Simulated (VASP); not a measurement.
# TiB18N18 at 2 levels of theory: results, times and hardware

The system is a supercell of composition TiB18N18. A run at the PBE0 level (37 atoms, 1×1×1 k mesh) finished in 2.3 min in VASP, with 1 MPI rank on an AMD EPYC (Zen 5). Every run below took under five minutes.

Cell: 37 atoms, edges of 7.465, 7.465 and 6.495 Å, angles of 90°, 90° and 120°, 8.47 Å³ per atom. Single points with forces and stress, computed with VASP 6.6.1. Settings: plane waves to 520 eV with PAW (B, N, Ti_sv); a 1×1×1 k mesh; no spin polarisation.

| Method | Gap (eV) | Pressure (GPa) | Largest force (eV/Å) | Wall time | Hardware | Notes |
| --- | --- | --- | --- | --- | --- | --- |
| PBE | 0.65 | 10.9 | 0.035 | 47 s | 1 MPI rank, Intel Xeon 6975P-C (Granite Rapids) |  |
| PBE0 | 2.89 | 5.0 | 0.178 | 2.3 min | 1 MPI rank, AMD EPYC (Zen 5) | PRECFOCK = Fast |

No ratio is drawn from the two times, since the runs differ in hardware. From PBE to PBE0 the gap goes from 0.65 to 2.89 eV. The time of PBE0 includes a first step with PBE, which took 47 s.

Each step of the PBE0 run was launched with `mpirun -np 1 vasp_gam > vasp.out`.

Each time is the wall time of a single run on a host shared with other jobs, which makes it rough. Gaps lie between the cell's highest filled and lowest empty level on the k mesh. The 1×1×1 mesh is coarse, and a denser one would cost more. Results belong to these settings; their convergence is not shown here.
